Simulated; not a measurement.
# Timings for CuSiAsH6: PBE, CCSD(T) and more

CuSiAsH6 has 9 atoms, and is taken here as neutral and with spin multiplicity 1. A run at the CCSD(T)/def2-TZVP level (166 basis functions) needed 36 s, on 4 threads of an Arm Neoverse V2, building on an earlier run. Every run below took under a minute.

Neighbour distances: Cu–As 2.36 Å, Cu–Si 2.29 Å, As–H 1.51 Å, Si–H 1.51 Å. Single points, run with an electronic-structure code. Settings: def2-TZVP (166 functions); no search from other starts; started from an earlier run. Each run used 4 threads of an Arm Neoverse V2.

| Method | Energy (hartree) | Correlation energy (hartree) | HOMO–LUMO gap (eV) | Wall time | Notes |
| --- | --- | --- | --- | --- | --- |
| PBE-D4 | −4168.77568 | – | 3.58 | 1.6 s |  |
| revPBE-D4 | −4169.19151 | – | 3.58 | 1.6 s |  |
| r²SCAN-D4 | −4169.45763 | – | 3.84 | 3.8 s |  |
| HF | −4165.54531 | – | 9.64 | 1.8 s |  |
| CAM-B3LYP-D4 | −4169.73855 | – | 7.49 | 3.3 s |  |
| LC-ωPBE | −4168.90835 | – | 9.81 | 2.2 s |  |
| ωB97M-V | −4169.24115 | – | 8.94 | 9.0 s |  |
| RPA@PBE | −4166.72403 | −1.26750 | – | 3.3 s | 23 frozen orbitals |
| CCSD(T) | −4166.41604 | −0.87068 | – | 36 s | 23 frozen orbitals |

No ratio to PBE-D4 is drawn for the higher levels, because of a start from an earlier run.

The CCSD(T) run was launched with `dft run in.yaml --threads 4 --pin off --events-out ev --progress --plain --max-ram 3916MiB`.

Times are wall-clock times, each measured once on a shared host, where other jobs can slow it. The times of the program are those of a development build of December 2026. Results belong to these settings; their convergence is not shown here.
